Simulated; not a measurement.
# Timings for C2H3FSi: PBE, CCSD(T) and more

C2H3FSi has 7 atoms, and is taken here as neutral and with spin multiplicity 1. A run at the CCSD(T)/def2-TZVPP level (177 basis functions) took 41 s, on 2 threads of an Arm Neoverse V2.

Neighbour distances: Si–C 1.90 Å, C–F 1.38 Å, C–C 1.48 Å, C–H 1.09 to 1.10 Å. Single points, computed with an electronic-structure code. Settings: def2-TZVPP (177 functions). Hardware for each run: 2 threads of an Arm Neoverse V2.
- PBE-D4: 1.6 s; energy −466.99932 hartree
- r²SCAN-D4: 3.9 s; energy −467.21953 hartree
- B3LYP-D4: 2.5 s; energy −467.36728 hartree
- PBE0-D4: 2.5 s; energy −467.02944 hartree, HOMO–LUMO gap 3.89 eV
- ωB97M-V: 8.5 s; energy −467.26176 hartree
- CCSD(T) (8 frozen orbitals): 41 s; energy −466.56490 hartree, correlation energy −0.73487 hartree

On like hardware and at like settings, r²SCAN-D4 took about 2.3 times as long as PBE-D4, ωB97M-V about 5.2 times and CCSD(T) about 25 times.

The CCSD(T) run was launched with `dft run in.yaml --threads 2 --pin off --events-out ev --progress --plain --max-ram 4352MiB`.

Each time is the wall time of a single run on a shared host, where other jobs can slow it. The times of the program are those of a development build of December 2026. Unless noted, its times include a search for a lower state from other starts. The results hold for the settings shown, and need not be converged.
